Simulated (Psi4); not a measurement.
# The cost of calculations on C3H2O

C3H2O (SMILES [O-][C]1C=C1) has 6 atoms, and is taken here with a charge of −1 and with spin multiplicity 2. A run at the MP2/cc-pVDZ level (66 basis functions) needed 1.7 s in Psi4, on 1 thread of an Intel Xeon Platinum 8488C (Sapphire Rapids).

Neighbour distances: C–O 1.24 Å, C–C 1.41 to 1.49 Å, C–H 1.09 Å. Single points, run with Psi4 1.11.

| Method | Basis | Energy (hartree) | Correlation energy (hartree) | Wall time | Hardware | Notes |
| --- | --- | --- | --- | --- | --- | --- |
| revPBE | aug-cc-pVDZ (110 functions) | −190.62223 | – | 37 s | 1 thread, Intel Xeon Platinum 8488C (Sapphire Rapids) | unrestricted |
| r²SCAN | aug-cc-pVDZ (110 functions) | −190.56144 | – | 89 s | 1 thread, Intel Xeon Platinum 8488C (Sapphire Rapids) | unrestricted; also forces |
| HF | def2-SVP (66 functions) | −189.34281 | – | 2.9 s | 1 thread, Intel Xeon Platinum 8488C (Sapphire Rapids) | unrestricted; also forces |
| B3LYP | 6-31G* (64 functions) | −190.60969 | – | 14 s | 1 thread, Intel Xeon 6975P-C (Granite Rapids) | unrestricted; Cartesian functions; also forces |
| PBE0 | def2-SVP (66 functions) | −190.26514 | – | 14 s | 1 thread, Intel Xeon 6975P-C (Granite Rapids) | unrestricted; also forces |
| B2PLYP-D3(BJ) | pcseg-1 (66 functions) | −190.49113 | – | 8.4 s | 1 thread, Intel Xeon Platinum 8488C (Sapphire Rapids) | 4 frozen orbitals; unrestricted; sfX2C; density fitting for correlation |
| MP2 | cc-pVDZ (66 functions) | −190.15585 | −0.57576 | 1.7 s | 1 thread, Intel Xeon Platinum 8488C (Sapphire Rapids) | 4 frozen orbitals; restricted open-shell; DKH2; density fitting; density fitting for correlation |

No ratio to revPBE/aug-cc-pVDZ is drawn for the higher levels, since the runs differ in hardware or settings. The highest filled level lies above zero in at least one run, where the extra charge is then held only by the finite basis.

The MP2/cc-pVDZ run was launched with `psi4 job.inp job.out -n 1`.

Times are wall-clock times, each measured once on a shared host, where other jobs can slow it. The results hold for the settings shown, and need not be converged.
